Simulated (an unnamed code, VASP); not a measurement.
# Timings for VHOCl: r²SCAN

The system is a crystal of composition VHOCl. A relaxation of cell and atoms at the r²SCAN+U level (8 atoms, 8×8×3 k mesh) needed 11 min in the unnamed code, on 2 threads of an Arm Neoverse V1, building on an earlier run.

Starting cell: 8 atoms, space group P6_3mc, edges of 3.402, 3.402 and 9.545 Å, angles of 90°, 90° and 60°, 11.96 Å³ per atom. Relaxation of cell and atoms, run with the unnamed code. Further output: DOS, Bader charges, populations and fields on a grid. Settings: plane waves to 500 eV with PAW; an 8×8×3 k mesh; spin-polarised; started from an earlier run. r²SCAN+U (U = 4.49 eV on V) took 11 min on 2 threads of an Arm Neoverse V1. Result: relaxed volume 14.79 Å³/atom, gap 4.34 eV, net moment 6.00 μB.

Another cell: 8 atoms, edges of 3.497, 3.497 and 10.996 Å, angles of 90°, 90° and 120°, 14.56 Å³ per atom. Single point with forces, stress, populations and fields on a grid, computed with VASP 6.6.1. Settings: plane waves to 600 eV with PAW (Cl, H, O, V_sv); an 8×8×3 k mesh; spin-polarised; PBE+U (U = 3.73 eV on V). Result: gap 2.61 eV, pressure 0.3 GPa, largest force 0.116 eV/Å, net moment 6.00 μB.

The r²SCAN+U run was launched with `dft run input.yaml --threads 2 --pin off --max-ram 4096MiB --backend cpu --events-out ev --progress --plain --runs-dir out`.

Times are wall-clock times, each measured once on a shared host, where other jobs can slow it. The unnamed code was a development build of December 2026, and later builds may differ in speed. Gaps are read on the k mesh, which can miss the band edges. Results belong to these settings; their convergence is not shown here.
